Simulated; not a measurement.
CH4AlSi at 6 levels of theory: results, times and hardware

CH4AlSi has 7 atoms, and is taken here as neutral and with spin multiplicity 2. A run at the CCSD(T)/def2-TZVPP level (171 basis functions) needed 74 s, on 2 threads of an Arm Neoverse V2. Every run below took under five minutes.

Neighbour distances: Si–C 1.84 Å, Al–C 2.05 Å, Si–H 1.48 Å, C–H 1.09 Å. Single points, run with an electronic-structure code. Settings: def2-TZVPP (171 functions); unrestricted. Hardware for each run: 2 threads of an Arm Neoverse V2.

Method     Energy (hartree)  Correlation energy (hartree)  Wall time  Notes
PBE-D4     −572.04829        –                             4.8 s
r²SCAN-D4  −572.30541        –                             14 s
B3LYP-D4   −572.44298        –                             6.5 s
PBE0-D4    −572.10379        –                             7.0 s
ωB97M-V    −572.31963        –                             15 s
CCSD(T)    −571.40775        −0.39891                      74 s       11 frozen orbitals

No ratio to PBE-D4 is drawn for the higher levels, because of different settings or searches for a lower state.

The CCSD(T) run was launched with:
    dft run in.yaml --threads 2 --pin off --events-out ev --progress --plain --max-ram 4352MiB

Times are wall-clock times, each measured once on a shared host, where other jobs can slow it. The times of the program are those of a development build of December 2026. Unless noted, its times include a search for a lower state from other starts. Results belong to these settings; their convergence is not shown here.
